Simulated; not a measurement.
C2H8Ge2Si: results and run times by method

C2H8Ge2Si (SMILES C#[C][GeH2][SiH2][GeH3]) has 13 atoms, and is taken here as neutral and with spin multiplicity 1. A run at the CCSD(T)/def2-SVP level (150 basis functions) needed 1.9 min, on 2 threads of an AMD EPYC (Zen 3). Every run below took under five minutes.

Neighbour distances include: Ge–Si 2.40 to 2.41 Å, Ge–C 1.91 Å, C–C 1.22 Å, Ge–H 1.54 Å. Single points, run with an electronic-structure code. Each one ran with 2 threads of an AMD EPYC (Zen 3).

Method   Basis                       Energy (hartree)  Correlation energy (hartree)  Wall time  Notes
MP2      def2-TZVPP (312 functions)  −4520.98806       −0.94950                      39 s       25 frozen orbitals
CCSD(T)  def2-SVP (150 functions)    −4520.21433       −0.89508                      1.9 min    25 frozen orbitals

No ratio is drawn from the two times, since the runs differ in settings.

Another geometry was used too. Neighbour distances include: Ge–Si 2.34 Å, Ge–C 1.90 Å, C–C 1.20 Å, Ge–H 1.50 to 1.51 Å. Single point, computed with an electronic-structure code. Settings: def2-SVP (150 functions); no search from other starts. r²SCAN-D4 took 4.8 s on 2 threads of an AMD EPYC (Zen 3). Result: energy −4523.68568 hartree, HOMO–LUMO gap 6.10 eV.

The CCSD(T)/def2-SVP run was launched with:
    dft run input.yaml --threads 2 --pin off --max-ram 5220MiB --events-out events.jsonl --progress --plain --runs-dir runs

Times are wall-clock times, each measured once on a shared host, where other jobs can slow it. The times of the program are those of a development build of December 2026. Unless noted, its times include a search for a lower state from other starts. The results hold for the settings shown, and need not be converged.
